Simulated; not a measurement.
C6H9ClHfO2 at 11 levels of theory: results, times and hardware

C6H9ClHfO2 (SMILES C[C]12[CH]3[CH]4[CH]5[CH]1[Hf]4532([OH])([OH])[Cl]) has 19 atoms, and is taken here as neutral and with spin multiplicity 1. A run at the CCSD(T)/def2-SVP level (207 basis functions) took 13 s, on one NVIDIA H100 GPU and 4 threads of an AMD EPYC 7R13 (Zen 3).

Neighbour distances include: Hf–Cl 2.40 Å, Hf–O 1.93 Å, Hf–C 2.49 to 2.56 Å, C–C 1.41 to 1.49 Å. Single points, run with an electronic-structure code. Settings: core potential. Each run used one NVIDIA H100 GPU and 4 threads of an AMD EPYC 7R13 (Zen 3).

Method      Basis                       Energy (hartree)  Correlation energy (hartree)  HOMO–LUMO gap (eV)  Dipole (D)  Wall time  Notes
LDA         def2-TZVPP (472 functions)  −888.32887        –                             4.84                –           8.1 s
BLYP-D4     def2-TZVPP (472 functions)  −893.02124        –                             4.88                –           10 s
B97M-V      def2-TZVPP (472 functions)  −893.01932        –                             5.38                –           8.0 s
r²SCAN-D4   def2-TZVPP (472 functions)  −892.94921        –                             5.32                3.69        9.0 s      also forces
HSE06-D4    def2-TZVPP (472 functions)  −892.53617        –                             6.11                –           11 s
PBE0-D4     def2-TZVPP (472 functions)  −892.56674        –                             6.88                –           7.6 s
r²SCAN0-D4  def2-TZVPP (472 functions)  −892.85669        –                             7.12                –           12 s
PBE-QIDH    def2-TZVPP (472 functions)  −892.34331        –                             –                   –           12 s       13 frozen orbitals
MP2         def2-TZVPP (472 functions)  −891.57377        −1.99757                      –                   –           8.5 s      13 frozen orbitals
RPA@PBE     def2-TZVPP (472 functions)  −892.54738        −3.08561                      –                   –           11 s       13 frozen orbitals
CCSD(T)     def2-SVP (207 functions)    −890.62777        −1.66722                      –                   –           13 s       13 frozen orbitals

No ratio to LDA/def2-TZVPP is drawn for the higher levels, because of different settings or a GPU on a shared host. A busy host probably lengthened these runs.

The CCSD(T)/def2-SVP run was launched with:
    dft run in.yaml --threads 4 --pin off --events-out ev --progress --plain --max-ram 46080MiB --backend cuda --devices 0, --max-vram 37GiB

Times are wall-clock times, each measured once on a host shared with other jobs, which makes it rough. Other jobs may have used the GPU too. The times of the program are those of a development build of December 2026. Unless noted, its times include a search for a lower state from other starts. Results belong to these settings; their convergence is not shown here.
